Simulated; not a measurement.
# C5H11P2: results and run times by method

C5H11P2 (SMILES CC1=CC[PH+](P)C1) has 18 atoms, and is taken here with a charge of +1 and with spin multiplicity 3, which need not be its ground state. A run at the CCSD(T)/def2-SVP level (161 basis functions) finished in 3.5 min, on 4 threads of an Arm Neoverse V1. Every run below took under five minutes.

Neighbour distances include: P–P 2.23 Å, C–P 1.88 to 1.89 Å, C–C 1.48 to 1.50 Å, P–H 1.42 to 1.43 Å. Single points, run with an electronic-structure code. Settings: unrestricted. Each one ran with 4 threads of an Arm Neoverse V1.

| Method | Basis | Energy (hartree) | Correlation energy (hartree) | Wall time | Notes |
| --- | --- | --- | --- | --- | --- |
| MP2 | def2-TZVPP (393 functions) | −878.09025 | −1.08456 | 26 s | 15 frozen orbitals |
| CCSD(T) | def2-SVP (161 functions) | −877.55799 | −1.00748 | 3.5 min | 15 frozen orbitals |

No ratio is drawn from the two times, since the runs differ in settings.

The CCSD(T)/def2-SVP run was launched with `dft run input.yaml --threads 4 --pin off --max-ram 7830MiB --events-out events.jsonl --progress --plain --runs-dir runs`.

Each time is the wall time of a single run on a shared host, where other jobs can slow it. The times of the program are those of a development build of December 2026. Unless noted, its times include a search for a lower state from other starts. The results hold for the settings shown, and need not be converged.
